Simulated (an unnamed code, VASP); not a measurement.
The cost of calculations on ThH3

The system is a crystal of composition ThH3. A run at the HSE06 level (4 atoms, 6×6×6 k mesh) took 20 min in VASP, with 1 MPI rank on an Intel Xeon Platinum 8488C (Sapphire Rapids).

Cell: 4 atoms, space group Fm-3m, edges of 3.976 Å, angles of 60°, 11.11 Å³ per atom. Single points, computed with VASP 6.6.1. Settings: no spin polarisation.

Method  Basis                k mesh    Gap (eV)  Pressure (GPa)  Wall time  Hardware
PBE     PAW (H, Th), 500 eV  6×6×6     none      −8.0            14 s       1 MPI rank, AMD EPYC (Zen 5)
PBEsol  PAW (H, Th), 500 eV  10×10×10  none      −10.8           27 s       1 MPI rank, AMD EPYC (Zen 5)
HSE06   PAW (H, Th), 400 eV  6×6×6     none      −9.9            20 min     1 MPI rank, Intel Xeon Platinum 8488C (Sapphire Rapids)

No ratio to PBE is drawn for HSE06, since the runs differ in hardware and settings. The time of HSE06 includes a first step with PBE, which took 11 s. A busy host probably lengthened the run of HSE06.

Another cell: 4 atoms, space group Fm-3m, edges of 3.865 Å, angles of 60°, 10.21 Å³ per atom. Single points with forces, stress and populations, computed with the unnamed code. Settings: a 10×10×10 k mesh; no spin polarisation. Each run used 2 threads of an Arm Neoverse V1.

Method  Basis        Gap (eV)  Pressure (GPa)  Notes
PBEsol  PAW, 420 eV  none      −3.4
r²SCAN  PAW, 500 eV  none      0.2             also fields on a grid

Each step of the HSE06 run was launched with:
    mpirun -np 1 vasp_std > vasp.out

Each time is the wall time of a single run on a host shared with other jobs, which makes it rough. The unnamed code was a development build of December 2026. The results hold for the settings shown, and need not be converged.
